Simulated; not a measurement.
# The cost of calculations on C3H6FNS

C3H6FNS (SMILES CC(F)C(N)=S) has 12 atoms, and is taken here as neutral and with spin multiplicity 1. A geometry optimisation at the r²SCAN-D4/def2-SVP level (118 basis functions) finished in 47 s, on 2 threads of an AMD EPYC 7R43 (Zen 3). Every run below took under a minute.

Neighbour distances at the start include: C–S 1.70 Å, C–F 1.36 Å, C–N 1.42 Å, C–C 1.47 to 1.54 Å. Geometry optimisations, computed with an electronic-structure code. Settings: def2-SVP (118 functions).
- PBE-D4: 22 s on 2 threads of an Intel Xeon Platinum 8488C (Sapphire Rapids); energy −669.92282 hartree, dipole 2.68 D
- r²SCAN-D4: 47 s on 2 threads of an AMD EPYC 7R43 (Zen 3); energy −670.23091 hartree, dipole 2.76 D

No cost ratio is given, since the runs differ in hardware.

The r²SCAN-D4 run was launched with `dft run input.yaml --threads 2 --pin off --max-ram 3072MiB --backend cpu --events-out ev --progress --plain --runs-dir out`.

Each time is the wall time of a single run on a host shared with other jobs, which makes it rough. The program was a development build of December 2026, and later builds may differ in speed. Unless noted, its times include a search for a lower state from other starts. Results belong to these settings; their convergence is not shown here.
